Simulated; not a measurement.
How long does CCSD(T) take for C3H11BKN?

C3H11BKN has 17 atoms, and is taken here as neutral and with spin multiplicity 1. A run at the CCSD(T)/def2-SVP level (149 basis functions) finished in 37 s, on 2 threads of an Intel Xeon Platinum 8488C (Sapphire Rapids). Every run below took under a minute.

Neighbour distances include: K–N 2.55 Å, K–C 3.13 Å, K–B 2.79 Å, C–C 1.53 to 1.54 Å. Single points, run with an electronic-structure code. Hardware for each run: 2 threads of an Intel Xeon Platinum 8488C (Sapphire Rapids).

Method   Basis                       Energy (hartree)  Correlation energy (hartree)  Wall time  Notes
MP2      def2-TZVPP (342 functions)  −799.47038        −1.06144                      12 s       10 frozen orbitals
CCSD(T)  def2-SVP (149 functions)    −798.99583        −0.87961                      37 s       10 frozen orbitals

No ratio is drawn from the two times, since the runs differ in settings.

Another geometry was used too. Neighbour distances include: K–N 2.51 Å, K–C 2.81 Å, K–B 2.57 Å, C–C 1.52 Å. Single point, computed with an electronic-structure code. Settings: def2-SVP (149 functions); no search from other starts. r²SCAN-D4 took 3.9 s on 2 threads of an Intel Xeon Platinum 8488C (Sapphire Rapids). Result: energy −800.12391 hartree.

The CCSD(T)/def2-SVP run was launched with:
    dft run input.yaml --threads 2 --pin off --max-ram 4350MiB --events-out events.jsonl --progress --plain --runs-dir runs

Each time is the wall time of a single run on a host shared with other jobs, which makes it rough. The program was a development build of December 2026, and later builds may differ in speed. Unless noted, its times include a search for a lower state from other starts. The results hold for the settings shown, and need not be converged.
